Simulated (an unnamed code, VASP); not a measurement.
RbLi3S2 at 2 levels of theory: results, times and hardware

The system is a crystal of composition RbLi3S2. A relaxation of cell and atoms at the r²SCAN+rVV10 level (6 atoms, 6×6×6 k mesh) needed 39 min in VASP, with 1 MPI rank on an AMD EPYC (Zen 5).

Starting cell: 6 atoms, space group P6/mmm, edges of 6.156, 6.156 and 3.549 Å, angles of 90°, 90° and 120°, 19.41 Å³ per atom. Relaxation of cell and atoms, run with VASP 6.6.1. Settings: plane waves to 830 eV with PAW (Li_sv, Rb_sv, S); a 6×6×6 k mesh; no spin polarisation. r²SCAN+rVV10 took 39 min with 1 MPI rank on an AMD EPYC (Zen 5). Result: relaxed volume 19.63 Å³/atom, gap 1.08 eV.

The time of r²SCAN+rVV10 includes a first relaxation with PBE, which took 5.6 min.

Starting cell: 6 atoms, space group P6/mmm, edges of 6.460, 6.460 and 3.894 Å, angles of 90°, 90° and 120°, 23.46 Å³ per atom. Relaxation of cell and atoms, run with the unnamed code. Settings: plane waves to 420 eV with PAW; a 6×6×6 k mesh; no spin polarisation; PBEsol. Result: relaxed volume 19.41 Å³/atom, gap 0.63 eV.

Each step of the r²SCAN+rVV10 run was launched with:
    mpirun -np 1 vasp_std > vasp.out

Each time is the wall time of a single run on a host shared with other jobs, which makes it rough. The unnamed code was a development build of December 2026. Gaps are read on the k mesh, which can miss the band edges. Results belong to these settings; their convergence is not shown here.
